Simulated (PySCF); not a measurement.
# C6H15NSi: results and run times by method

C6H15NSi (SMILES C[SiH](C)N1CCCC1) has 23 atoms, and is taken here as neutral and with spin multiplicity 1. An NMR calculation at the B3LYP/pcSseg-1 level (218 basis functions) finished in 22 s in PySCF, on 2 threads of an AMD EPYC 9R45 (Zen 5).

Neighbour distances include: Si–N 1.74 Å, Si–C 1.88 Å, C–N 1.45 to 1.46 Å, C–C 1.52 to 1.53 Å. NMR calculations, computed with PySCF 2.14.0 (with in-house routines). Settings: pcSseg-1 (218 functions); density fitting. Hardware for each run: 2 threads of an AMD EPYC 9R45 (Zen 5).
- B3LYP: 22 s; mean C shielding 152.4 ppm, mean H shielding 29.76 ppm, HOMO–LUMO gap 6.64 eV
- PBE0 (also field gradients and fields on a grid): 28 s; mean C shielding 158.4 ppm, mean H shielding 29.65 ppm, HOMO–LUMO gap 7.16 eV

No cost ratio is given, since the runs differ in settings.

Each time is the wall time of a single run on a shared host, where other jobs can slow it. Results belong to these settings; their convergence is not shown here.
